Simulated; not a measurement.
# What HF and r²SCAN cost for CH4FNS

CH4FNS (SMILES CN=[SH]F) has 8 atoms, and is taken here as neutral and with spin multiplicity 1. A run at the r²SCAN-D4/def2-SVP level (80 basis functions) took 1.1 s, on 2 threads of an Arm Neoverse V1.

Neighbour distances include: S–F 1.77 Å, N–S 1.53 Å, C–N 1.44 Å, S–H 1.38 Å. Single points, computed with an electronic-structure code. Each run used 2 threads of an Arm Neoverse V1.

| Method | Basis | Energy (hartree) | Wall time | Notes |
| --- | --- | --- | --- | --- |
| r²SCAN-D4 | def2-SVP (80 functions) | −592.80278 | 1.1 s | no search from other starts |
| HF | STO-3G (28 functions) | −584.44561 | 0.10 s |  |

No cost ratio is given, since the runs differ in settings.

The r²SCAN-D4/def2-SVP run was launched with `dft run input.yaml --threads 2 --pin off --max-ram 4350MiB --events-out events.jsonl --progress --plain --runs-dir runs`.

Times are wall-clock times, each measured once on a shared host, where other jobs can slow it. The program was a development build of December 2026, and later builds may differ in speed. Unless noted, its times include a search for a lower state from other starts. The results hold for the settings shown, and need not be converged.
